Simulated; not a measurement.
# C6H5Cl2F at 3 levels of theory: results, times and hardware

C6H5Cl2F (SMILES FC(Cl)C1=C(Cl)CC=C1) has 14 atoms, and is taken here as neutral and with spin multiplicity 1. A run at the CCSD(T)/def2-SVP level (159 basis functions) took 66 s, on 4 threads of an Arm Neoverse V1. Every run below took under five minutes.

Neighbour distances: C–Cl 1.73 to 1.81 Å, C–F 1.36 Å, C–C 1.35 to 1.51 Å, C–H 1.09 to 1.11 Å. Single points, run with an electronic-structure code. Each one ran with 4 threads of an Arm Neoverse V1.
- MP2 (def2-TZVPP, 371 functions; 17 frozen orbitals): 18 s; energy −1250.24721 hartree, correlation energy −1.58303 hartree
- CCSD(T) (def2-SVP, 159 functions; 17 frozen orbitals): 66 s; energy −1249.31834 hartree, correlation energy −1.35015 hartree

No cost ratio is given, since the runs differ in settings.

Another geometry was used too. Neighbour distances: C–Cl 1.71 to 1.80 Å, C–F 1.36 Å, C–C 1.34 to 1.49 Å, C–H 1.07 to 1.10 Å. Single point, computed with an electronic-structure code. Settings: def2-SVP (159 functions); no search from other starts. r²SCAN-D4 took 3.0 s on 4 threads of an Arm Neoverse V1. Result: energy −1251.08559 hartree.

The CCSD(T)/def2-SVP run was launched with `dft run input.yaml --threads 4 --pin off --max-ram 7830MiB --events-out events.jsonl --progress --plain --runs-dir runs`.

Times are wall-clock times, each measured once on a shared host, where other jobs can slow it. The program was a development build of December 2026, and later builds may differ in speed. Unless noted, its times include a search for a lower state from other starts. The results hold for the settings shown, and need not be converged.
